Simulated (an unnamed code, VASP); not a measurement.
# Zr2Ir at 4 levels of theory: results, times and hardware

The system is a crystal of composition Zr2Ir. A run at the HSE06 level (6 atoms, 6×6×6 k mesh) took 1.8 min in the unnamed code, on 4 threads of an Arm Neoverse V2.

Cell: 6 atoms, space group I4/mcm, edges of 5.437 Å, angles of 106.2°, 106.2° and 116.2°, 20.40 Å³ per atom. Single points with forces, stress, populations and fields on a grid, computed with the unnamed code. Settings: no spin polarisation. Hardware for each run: 4 threads of an Arm Neoverse V2.

| Method | Basis | k mesh | Gap (eV) | Pressure (GPa) | Largest force (eV/Å) | Wall time | Notes |
| --- | --- | --- | --- | --- | --- | --- | --- |
| PBE | PAW, 420 eV | 8×8×8 | none | 0.0 | 0.000 | 38 s | also bands on a path, DOS and Bader charges |
| r²SCAN | PAW, 500 eV | 8×8×8 | none | −1.0 | 0.175 | 14 s |  |
| HSE06 | PAW, 420 eV | 6×6×6 | none | −2.2 | 0.491 | 1.8 min |  |

No ratio to PBE is drawn for r²SCAN or HSE06, since the runs differ in settings.

Starting cell: 6 atoms, space group I4/mcm, edges of 5.434 Å, angles of 106.5°, 106.5° and 115.6°, 20.41 Å³ per atom. Relaxations of cell and atoms, run with VASP 6.6.1. Settings: an 8×8×8 k mesh; no spin polarisation.

| Method | Basis | Relaxed volume (Å³/atom) | Gap (eV) | Hardware |
| --- | --- | --- | --- | --- |
| PBEsol | PAW (Ir, Zr_sv), 500 eV | 19.68 | none | 1 MPI rank, AMD EPYC (Zen 5) |
| r²SCAN | PAW (Ir, Zr_sv), 600 eV | 20.41 | none | 1 MPI rank, Intel Xeon |

The HSE06 run was launched with `dft run input.yaml --threads 4 --pin off --max-ram 7168MiB --backend cpu --events-out ev --progress --plain --runs-dir out`.

Times are wall-clock times, each measured once on a shared host, where other jobs can slow it. The unnamed code was a development build of December 2026, and later builds may differ in speed. Results belong to these settings; their convergence is not shown here.
